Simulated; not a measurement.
C12H6Cu2F12N2O8 at 5 levels of theory: results, times and hardware

C12H6Cu2F12N2O8 has 42 atoms, and is taken here with a charge of +1 and with spin multiplicity 2. A run at the PBE0-D4/def2-SVP level (568 basis functions) finished in 32 s, on one NVIDIA H100 GPU and 2 threads of an AMD EPYC 7R13 (Zen 3). Every run below took under a minute.

Neighbour distances include: Cu–Cu 2.65 Å, Cu–O 2.00 to 2.04 Å, Cu–N 2.18 Å, C–F 1.34 to 1.35 Å. Single points, computed with an electronic-structure code. Settings: def2-SVP (568 functions); unrestricted; no search from other starts; density fitting. Hardware for each run: one NVIDIA H100 GPU and 2 threads of an AMD EPYC 7R13 (Zen 3).

Method      Energy (hartree)  Wall time  Notes
PBE-D4      −5646.22451       16 s       started from an earlier run
revPBE-D4   −5648.24469       16 s       started from an earlier run
r²SCAN-D4   −5647.93731       20 s       started from an earlier run
PBE0-D4     −5646.12214       32 s
r²SCANh-D4  −5647.72409       15 s       started from an earlier run

No ratio to PBE-D4 is drawn for r²SCAN-D4, PBE0-D4 or r²SCANh-D4, because of different settings or a start from an earlier run. ⟨S²⟩ of the unrestricted determinant reaches 1.07, against 0.75 for a pure spin state.

The PBE0-D4 run was launched with:
    dft run in.yaml --threads 2 --pin off --events-out ev --progress --plain --max-ram 32768MiB --backend cuda --devices 0, --max-vram 18GiB

Each time is the wall time of a single run on a shared host, where other jobs can slow it. Other jobs may have used the GPU too. The times of the program are those of a development build of December 2026. The results hold for the settings shown, and need not be converged.
